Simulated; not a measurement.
# What r²SCAN and CCSD(T) cost for C4H6BNS

C4H6BNS (SMILES NC1=CB(S)C=C1) has 13 atoms, and is taken here as neutral and with spin multiplicity 1. A run at the CCSD(T)/def2-SVP level (132 basis functions) needed 12 s, on 2 threads of an Intel Xeon 6975P-C (Granite Rapids). Every run below took under a minute.

Neighbour distances include: B–S 1.80 Å, C–N 1.35 Å, C–C 1.34 to 1.51 Å, B–C 1.53 to 1.60 Å. Single points, computed with an electronic-structure code. Each one ran with 2 threads of an Intel Xeon 6975P-C (Granite Rapids).

| Method | Basis | Energy (hartree) | Correlation energy (hartree) | Wall time | Notes |
| --- | --- | --- | --- | --- | --- |
| MP2 | def2-TZVPP (312 functions) | −632.83774 | −1.10419 | 8.4 s | 11 frozen orbitals |
| CCSD(T) | def2-SVP (132 functions) | −632.32616 | −0.98816 | 12 s | 11 frozen orbitals |

No cost ratio is given, since the runs differ in settings.

Another geometry was used too. Neighbour distances include: B–S 1.78 Å, C–N 1.36 Å, C–C 1.33 to 1.49 Å, B–C 1.53 to 1.59 Å. Single point, run with an electronic-structure code. Settings: def2-SVP (132 functions); no search from other starts. r²SCAN-D4 took 1.6 s on 2 threads of an Intel Xeon 6975P-C (Granite Rapids). Result: energy −633.37467 hartree, HOMO–LUMO gap 2.16 eV.

The CCSD(T)/def2-SVP run was launched with `dft run input.yaml --threads 2 --pin off --max-ram 5220MiB --events-out events.jsonl --progress --plain --runs-dir runs`.

Times are wall-clock times, each measured once on a shared host, where other jobs can slow it. The program was a development build of December 2026, and later builds may differ in speed. Unless noted, its times include a search for a lower state from other starts. The results hold for the settings shown, and need not be converged.
